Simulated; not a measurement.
# Timings for MgSi47C48H: PBE, HSE06 and more

The system is a supercell of composition MgSi47C48H. A run at the HSE06 level (97 atoms, 1×1×1 shifted k mesh) needed 5.1 min, on 8 threads of an Intel Xeon Platinum 8488C (Sapphire Rapids), building on an earlier run. Every run below took under ten minutes.

Cell: 97 atoms, edges of 10.718, 10.718 and 10.129 Å, angles of 90°, 90° and 120°, 10.39 Å³ per atom. Single points with forces, computed with an electronic-structure code. Settings: spin-polarised; total moment held. Hardware for each run: 8 threads of an Intel Xeon Platinum 8488C (Sapphire Rapids).

| Method | Basis | k mesh | Gap (eV) | Largest force (eV/Å) | Net moment (μB) | Wall time | Notes |
| --- | --- | --- | --- | --- | --- | --- | --- |
| PBE | PAW (an earlier set), 420 eV | 2×2×2 shifted | 0.05 | 0.078 | 1.00 | 75 s | started from an earlier run; also populations, field gradients and analysis of states |
| r²SCAN | PAW (an earlier set), 500 eV | 1×1×1 shifted | 0.25 | 0.443 | 1.00 | 37 s |  |
| HSE06 | PAW (an earlier set), 420 eV | 1×1×1 shifted | – | 0.284 | – | 5.1 min | started from an earlier run; also populations, field gradients and analysis of states |

No ratio to PBE is drawn for r²SCAN or HSE06, since the runs differ in settings. At one k point in this cell, the results of HSE06 may be off.

The HSE06 run was launched with `dft run input.yaml --threads 8 --pin off --max-ram 19783MiB --backend cpu --events-out ev --progress --plain --runs-dir out`.

Times are wall-clock times, each measured once on a host shared with other jobs, which makes it rough. The times of the program are those of a development build of December 2026. With spin, its times can include a search for a lower state. Gaps lie between the cell's highest filled and lowest empty level on the k mesh. The results hold for the settings shown, and need not be converged.
